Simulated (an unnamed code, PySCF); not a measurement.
# BH3SO2 at 13 levels of theory: results, times and hardware

BH3SO2 (SMILES OB(O)S) has 7 atoms, and is taken here as neutral and with spin multiplicity 1. A run at the CCSD(T)/def2-TZVPP level (177 basis functions) took 22 s in the unnamed code, on 4 threads of an Arm Neoverse V1.

Neighbour distances: B–S 1.83 Å, B–O 1.36 Å, S–H 1.34 Å, O–H 0.96 Å. The geometry need not be a minimum. Single points, computed with the unnamed code.

| Method | Basis | Energy (hartree) | Correlation energy (hartree) | HOMO–LUMO gap (eV) | Wall time | Hardware | Notes |
| --- | --- | --- | --- | --- | --- | --- | --- |
| LDA | def2-TZVPP (177 functions) | −572.79399 | – | – | 0.60 s | 4 threads, Arm Neoverse V1 |  |
| PBE-D4 | def2-TZVPP (177 functions) | −575.15698 | – | – | 1.0 s | 4 threads, Arm Neoverse V1 |  |
| B97M-V | def2-TZVPP (177 functions) | −575.38894 | – | – | 3.6 s | 4 threads, Arm Neoverse V1 |  |
| r²SCAN-D4 | def2-TZVPP (177 functions) | −575.40966 | – | – | 2.0 s | 4 threads, Arm Neoverse V1 |  |
| HF | cc-pVDZ (75 functions) | −573.84495 | – | 14.24 | 1.7 s | 1 thread, Arm Neoverse V1 |  |
| B3LYP-D4 | def2-TZVPP (177 functions) | −575.55541 | – | – | 1.4 s | 4 threads, Arm Neoverse V1 |  |
| PBE0-D4 | def2-TZVPP (177 functions) | −575.19437 | – | 7.70 | 1.2 s | 4 threads, Arm Neoverse V1 |  |
| ωB97M-V | def2-TZVPP (177 functions) | −575.44880 | – | – | 3.8 s | 4 threads, Arm Neoverse V1 |  |
| PBE-QIDH | def2-TZVPP (177 functions) | −575.08309 | – | – | 2.1 s | 4 threads, Arm Neoverse V1 | 8 frozen orbitals |
| MP2 | def2-QZVPP (331 functions) | −574.75763 | −0.81395 | – | 6.5 s | 4 threads, Arm Neoverse V1 | 8 frozen orbitals |
| RPA@PBE | def2-TZVPP (177 functions) | −575.06537 | −1.18731 | – | 2.5 s | 4 threads, Arm Neoverse V1 | 8 frozen orbitals |
| CCSD(T) | def2-TZVPP (177 functions) | −574.73154 | −0.80751 | – | 22 s | 4 threads, Arm Neoverse V1 | 8 frozen orbitals |

On like hardware and at like settings, PBE-QIDH/def2-TZVPP took about 2.1 times as long as PBE-D4/def2-TZVPP, RPA@PBE/def2-TZVPP about 2.5 times and CCSD(T)/def2-TZVPP about 22 times. No ratio to PBE-D4/def2-TZVPP is drawn for MP2/def2-QZVPP, since the runs differ in settings.

The geometry is the same as above. Single points, computed with PySCF 2.14.0. Each one ran with 1 thread of an Intel Xeon at 2.5 GHz (Skylake/Cascade Lake).

| Method | Basis | Energy (hartree) | Correlation energy (hartree) | HOMO–LUMO gap (eV) | Dipole (D) | Notes |
| --- | --- | --- | --- | --- | --- | --- |
| HF | def2-SVP (75 functions) | −573.57109 | – | 14.26 | 2.74 | also forces |
| PBE0 | def2-SVP (75 functions) | −574.84128 | – | 7.99 | 2.64 | also forces |
| MP2 | cc-pVDZ (75 functions) | −574.43347 | −0.58852 | – | – | 8 frozen orbitals; also forces |
| CCSD(T) | 6-31+G* (82 functions) | −574.40384 | −0.60038 | – | – | 8 frozen orbitals |

The CCSD(T)/def2-TZVPP run was launched with `dft run in.yaml --threads 4 --pin off --events-out ev --progress --plain --max-ram 9574MiB`.

Each time is the wall time of a single run on a host shared with other jobs, which makes it rough. The unnamed code was a development build of December 2026, and later builds may differ in speed. Unless noted, its times include a search for a lower state from other starts. Results belong to these settings; their convergence is not shown here.
